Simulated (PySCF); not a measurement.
# How long does PBE0 take for C8H10?

C8H10 (SMILES C#CC1(C)CCC1=C) has 18 atoms, and is taken here as neutral and with spin multiplicity 1. An NMR calculation at the PBE0/pcSseg-1 level (186 basis functions) took 28 s in PySCF, on 1 thread of an Arm Neoverse V2. Every run below took under a minute.

Neighbour distances: C–C 1.20 to 1.55 Å, C–H 1.05 to 1.09 Å. NMR calculations, computed with PySCF 2.14.0 (with in-house routines). Settings: density fitting. Each run used 1 thread of an Arm Neoverse V2.

| Method | Basis | Mean C shielding (ppm) | Mean H shielding (ppm) | HOMO–LUMO gap (eV) | Wall time | Notes |
| --- | --- | --- | --- | --- | --- | --- |
| KT2 | STO-3G (50 functions) | 175.4 | 30.63 | 6.49 | 14 s | also fields on a grid |
| PBE0 | pcSseg-1 (186 functions) | 114.6 | 29.03 | 7.29 | 28 s | also field gradients |

No cost ratio is given, since the runs differ in settings.

Each time is the wall time of a single run on a host shared with other jobs, which makes it rough. Results belong to these settings; their convergence is not shown here.
